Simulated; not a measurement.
# How long does CCSD(T) take for C3H6O2?

C3H6O2 (SMILES CC(O)=CO) has 11 atoms, and is taken here as neutral and with spin multiplicity 1. A run at the CCSD(T)/def2-TZVPP level (239 basis functions) took 1.9 min, on 4 threads of an Arm Neoverse V1. Every run below took under five minutes.

Neighbour distances: C–O 1.37 Å, C–C 1.33 to 1.48 Å, O–H 0.96 Å, C–H 1.09 Å. Single points, computed with an electronic-structure code. Each one ran with 4 threads of an Arm Neoverse V1.

| Method | Basis | Energy (hartree) | Correlation energy (hartree) | HOMO–LUMO gap (eV) | Dipole (D) | Wall time | Notes |
| --- | --- | --- | --- | --- | --- | --- | --- |
| LDA | def2-TZVPP (239 functions) | −266.29224 | – | 4.51 | – | 1.1 s |  |
| BLYP-D4 | def2-TZVPP (239 functions) | −268.39428 | – | 4.38 | – | 1.7 s |  |
| B97M-V | def2-TZVPP (239 functions) | −268.41488 | – | 5.02 | – | 7.0 s |  |
| r²SCAN-D4 | def2-TZVPP (239 functions) | −268.31532 | – | 5.29 | 0.50 | 3.6 s | also forces |
| HSE06-D4 | def2-TZVPP (239 functions) | −268.14833 | – | 5.88 | – | 2.2 s |  |
| PBE0-D4 | def2-TZVPP (239 functions) | −268.16232 | – | 6.65 | – | 2.0 s |  |
| ωB97X-V | def2-TZVPP (239 functions) | −268.37220 | – | 10.91 | – | 6.0 s |  |
| B2PLYP | def2-TZVPP (239 functions) | −268.25295 | – | – | – | 4.1 s | 5 frozen orbitals |
| MP2 | def2-QZVPP (465 functions) | −267.95891 | −1.04713 | – | – | 18 s | 5 frozen orbitals |
| RPA@PBE | def2-TZVPP (239 functions) | −268.38729 | −1.54256 | – | – | 4.7 s | 5 frozen orbitals |
| CCSD(T) | def2-TZVPP (239 functions) | −267.94388 | −1.04458 | – | – | 1.9 min | 5 frozen orbitals |

At the same numerical settings on the same kind of machine, B2PLYP/def2-TZVPP took about 3.9 times as long as LDA/def2-TZVPP, RPA@PBE/def2-TZVPP about 4.5 times and CCSD(T)/def2-TZVPP about 110 times. No ratio to LDA/def2-TZVPP is drawn for r²SCAN-D4/def2-TZVPP or MP2/def2-QZVPP, since the runs differ in settings.

The CCSD(T)/def2-TZVPP run was launched with `dft run in.yaml --threads 4 --pin off --events-out ev --progress --plain --max-ram 10444MiB`.

Times are wall-clock times, each measured once on a shared host, where other jobs can slow it. The times of the program are those of a development build of December 2026. Unless noted, its times include a search for a lower state from other starts. Results belong to these settings; their convergence is not shown here.
